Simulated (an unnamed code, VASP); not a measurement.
The cost of calculations on CeTe

The system is a crystal of composition CeTe. A run at the r²SCAN level (2 atoms, 10×10×8 k mesh) needed 27 s in the unnamed code, on 2 threads of an Arm Neoverse V2.

Starting cell: 2 atoms, space group P-6m2, edges of 4.207, 4.207 and 4.105 Å, angles of 90°, 90° and 120°, 31.46 Å³ per atom. Relaxation of cell and atoms, run with VASP 6.6.1. Further output: populations. Settings: plane waves to 500 eV with PAW (Ce, Te); a 6×6×6 k mesh; spin-polarised; PBE with 1 MPI rank on an Intel Xeon Platinum 8375C (Ice Lake). Result: relaxed volume 32.80 Å³/atom, no gap, net moment 1.71 μB.

Another cell: 2 atoms, space group P-6m2, edges of 4.296, 4.296 and 4.246 Å, angles of 90°, 90° and 120°, 33.93 Å³ per atom. Single point with forces and stress, run with the unnamed code. Settings: plane waves to 500 eV with PAW; a 10×10×8 k mesh; no spin polarisation. r²SCAN took 27 s on 2 threads of an Arm Neoverse V2. Result: no gap, pressure −2.8 GPa.

The r²SCAN run was launched with:
    dft run input.yaml --threads 2 --pin off --max-ram 2662MiB --backend cpu --events-out ev --progress --plain --runs-dir out

Times are wall-clock times, each measured once on a shared host, where other jobs can slow it. The times of the unnamed code are those of a development build of December 2026. Some runs may not have reached the lowest state. The results hold for the settings shown, and need not be converged.
